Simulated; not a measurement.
C6H7Cl3OTi: results and run times by method

C6H7Cl3OTi has 18 atoms, and is taken here as neutral and with spin multiplicity 1. A run at the MP2/def2-SVP level (218 basis functions) took 6.0 s, on 4 threads of an Arm Neoverse V2, building on an earlier run.

Neighbour distances include: Ti–Cl 2.22 Å, Ti–C 2.34 to 2.36 Å, C–O 1.41 Å, C–C 1.41 to 1.50 Å. Single points, run with an electronic-structure code. Settings: no search from other starts. Each run used 4 threads of an Arm Neoverse V2.

Method     Basis                      Energy (hartree)  Correlation energy (hartree)  HOMO–LUMO gap (eV)  Wall time  Notes
PBE-D4     def2-TZVP (415 functions)  −2537.40264       –                             2.77                10 s       started from an earlier run
r²SCAN-D4  def2-TZVP (415 functions)  −2538.26346       –                             3.06                18 s       started from an earlier run
HF         def2-TZVP (415 functions)  −2533.38994       –                             11.29               19 s       started from an earlier run
B3LYP-D4   6-31G (143 functions)      −2538.21356       –                             4.27                4.7 s
PBE0-D4    def2-TZVP (415 functions)  −2537.53587       –                             4.84                22 s       started from an earlier run
MP2        def2-SVP (218 functions)   −2534.19765       −1.74052                      –                   6.0 s      27 frozen orbitals; started from an earlier run

No ratio to PBE-D4/def2-TZVP is drawn for the higher levels, because of different settings or a start from an earlier run.

The MP2/def2-SVP run was launched with:
    dft run in.yaml --threads 4 --pin off --events-out ev --progress --plain --max-ram 6963MiB

Each time is the wall time of a single run on a host shared with other jobs, which makes it rough. The program was a development build of December 2026, and later builds may differ in speed. Results belong to these settings; their convergence is not shown here.
